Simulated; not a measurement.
# How long does ωB97X take for GaSiH3OCl2?

GaSiH3OCl2 has 8 atoms, and is taken here with a charge of +1 and with spin multiplicity 2. A run at the ωB97X/def2-SVPD level (163 basis functions) needed 9.5 s, on 4 threads of an AMD EPYC 9R45 (Zen 5).

Neighbour distances include: Ga–Cl 2.15 Å, Ga–Si 2.41 Å, Si–Cl 2.07 Å, Si–O 1.64 Å. Single point, run with an electronic-structure code. Settings: aug-cc-pVTZ (324 functions); unrestricted. BLYP took 7.0 s on 4 threads of an AMD EPYC 9R45 (Zen 5). Result: energy −3211.75779 hartree.

Another geometry was used too. Neighbour distances include: Ga–Cl 2.18 Å, Ga–Si 2.37 Å, Si–Cl 2.14 Å, Si–O 1.68 Å. The geometry need not be a minimum. Single point with forces, computed with an electronic-structure code. Settings: def2-SVPD (163 functions); unrestricted. ωB97X took 9.5 s on 4 threads of an AMD EPYC 9R45 (Zen 5). Result: energy −3210.89828 hartree.

The ωB97X/def2-SVPD run was launched with `dft run in.yaml --threads 4 --pin off --events-out ev --progress --plain --max-ram 10444MiB`.

Times are wall-clock times, each measured once on a host shared with other jobs, which makes it rough. The times of the program are those of a development build of December 2026. Unless noted, its times include a search for a lower state from other starts. The results hold for the settings shown, and need not be converged.
